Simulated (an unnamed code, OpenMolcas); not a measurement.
# How long does ωB97M-V take for C6H12?

C6H12 has 18 atoms, and is taken here with a charge of −1 and with spin multiplicity 2. A run at the ωB97M-V/ANO-RCC-VTZP level (348 basis functions) finished in 67 s in the unnamed code, on one NVIDIA H100 GPU and 2 threads of an AMD EPYC 7R13 (Zen 3).

Neighbour distances: C–C 1.33 to 1.53 Å, C–H 1.08 to 1.09 Å. Single point, run with the unnamed code. Settings: ANO-RCC-VTZP (348 functions); unrestricted. ωB97M-V took 67 s on one NVIDIA H100 GPU and 2 threads of an AMD EPYC 7R13 (Zen 3). Result: energy −235.84931 hartree.

Another geometry was used too. Neighbour distances: C–C 1.32 to 1.53 Å, C–H 1.08 to 1.09 Å. Single point, computed with OpenMolcas 26.06. Settings: ANO-RCC-VDZP (144 functions); unrestricted; DKH2; PBE0. Result: energy −235.65858 hartree.

The highest filled level lies above zero in at least one run, where the extra charge is then held only by the finite basis.

The ωB97M-V/ANO-RCC-VTZP run was launched with `dft run in.yaml --threads 2 --pin off --events-out ev --progress --plain --max-ram 22528MiB --backend cuda --devices 0, --max-vram 18GiB`.

Times are wall-clock times, each measured once on a host shared with other jobs, which makes it rough. Other jobs may have used the GPU too. The unnamed code was a development build of December 2026, and later builds may differ in speed. Unless noted, its times include a search for a lower state from other starts. The results hold for the settings shown, and need not be converged.
